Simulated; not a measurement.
# The cost of calculations on BSiNH4

BSiNH4 (SMILES BN=[SiH2]) has 7 atoms, and is taken here as neutral and with spin multiplicity 1. A run at the CCSD(T)/def2-TZVPP level (160 basis functions) needed 15 s, on 2 threads of an Arm Neoverse V1. Every run below took under a minute.

Neighbour distances: Si–N 1.60 Å, B–N 1.38 Å, Si–H 1.46 Å, B–H 1.18 Å. Single points, computed with an electronic-structure code. Each one ran with 2 threads of an Arm Neoverse V1.

| Method | Basis | Energy (hartree) | Wall time | Notes |
| --- | --- | --- | --- | --- |
| r²SCAN-D4 | def2-SVP (66 functions) | −371.25000 | 0.95 s | no search from other starts |
| HF | STO-3G (23 functions) | −365.99434 | 0.08 s |  |

No cost ratio is given, since the runs differ in settings.

Another geometry was used too. Neighbour distances: Si–N 1.58 Å, B–N 1.37 Å, Si–H 1.48 Å, B–H 1.20 Å. Single point, run with an electronic-structure code. Settings: def2-TZVPP (160 functions). CCSD(T) (7 frozen orbitals) took 15 s on 2 threads of an Arm Neoverse V1. Result: energy −370.89827 hartree, correlation energy −0.47531 hartree.

The CCSD(T)/def2-TZVPP run was launched with `dft run input.yaml --threads 2 --pin off --max-ram 4350MiB --events-out events.jsonl --progress --plain --runs-dir runs`.

Each time is the wall time of a single run on a shared host, where other jobs can slow it. The program was a development build of December 2026, and later builds may differ in speed. Unless noted, its times include a search for a lower state from other starts. Results belong to these settings; their convergence is not shown here.
